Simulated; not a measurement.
# What r²SCAN50 and B3LYP cost for C6H16Cl2N2Zr

C6H16Cl2N2Zr has 27 atoms, and is taken here with a charge of +1 and with spin multiplicity 2. A run at the B3LYP-D3(BJ)-ATM/def2-TZVP level (458 basis functions) took 17 s, on one NVIDIA H100 GPU and 11 threads of an AMD EPYC 7R13 (Zen 3). Every run below took under a minute.

Neighbour distances include: Zr–Cl 2.37 to 2.38 Å, Zr–N 2.01 Å, C–N 1.45 to 1.46 Å, C–C 1.52 Å. Single points, computed with an electronic-structure code. Settings: core potential. Each run used one NVIDIA H100 GPU and 11 threads of an AMD EPYC 7R13 (Zen 3).

| Method | Basis | Energy (hartree) | Wall time | Notes |
| --- | --- | --- | --- | --- |
| B3LYP-D3(BJ)-ATM | def2-TZVP (458 functions) | −1315.43988 | 17 s | unrestricted |
| r²SCAN50-D3(BJ) | def2-TZVPP (612 functions) | −1314.94967 | 16 s | restricted open-shell; also forces |

No cost ratio is given, since the runs differ in settings.

The B3LYP-D3(BJ)-ATM/def2-TZVP run was launched with `dft run in.yaml --threads 11 --pin off --events-out ev --progress --plain --max-ram 174080MiB --backend cuda --devices 0, --max-vram 75GiB`.

Times are wall-clock times, each measured once on a shared host, where other jobs can slow it. The program was a development build of December 2026, and later builds may differ in speed. Unless noted, its times include a search for a lower state from other starts. Results belong to these settings; their convergence is not shown here.
